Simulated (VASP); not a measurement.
# What PBEsol and HSE06 cost for Pb2Sn2Te4

The system is an interface cell of composition Pb2Sn2Te4. A run at the HSE06 level (8 atoms, 4×4×1 k mesh) took 34 min in VASP, with 4 MPI ranks on an Intel Xeon Platinum 8375C (Ice Lake).

Cell: 8 atoms, edges of 4.444, 4.444 and 12.763 Å, angles of 90°. Single points with forces and stress, run with VASP 6.6.1. Settings: no spin polarisation.
- PBEsol (plane waves to 400 eV with PAW (Pb_d, Sn_d, Te); 6×6×2 mesh): 2.3 min with 1 MPI rank on an AMD EPYC (Zen 5); gap 0.14 eV, largest force 0.013 eV/Å
- r²SCAN (plane waves to 440 eV with PAW (Pb_d, Sn_d, Te); 4×4×1 mesh; also fields on a grid): 3.0 min with 1 MPI rank on an AMD EPYC (Zen 5); gap 0.37 eV, largest force 0.090 eV/Å
- HSE06 (plane waves to 400 eV with PAW (Pb_d, Sn_d, Te); 4×4×1 mesh): 34 min with 4 MPI ranks on an Intel Xeon Platinum 8375C (Ice Lake); gap 0.44 eV, largest force 0.089 eV/Å

No ratio to PBEsol is drawn for r²SCAN or HSE06, since the runs differ in hardware or settings. The times of r²SCAN and HSE06 include a first step with PBE, which took 44 s and 30 s.

Each step of the HSE06 run was launched with `mpirun -np 4 vasp_std > vasp.out`.

Each time is the wall time of a single run on a host shared with other jobs, which makes it rough. Gaps lie between the cell's highest filled and lowest empty level on the k mesh. Results belong to these settings; their convergence is not shown here.
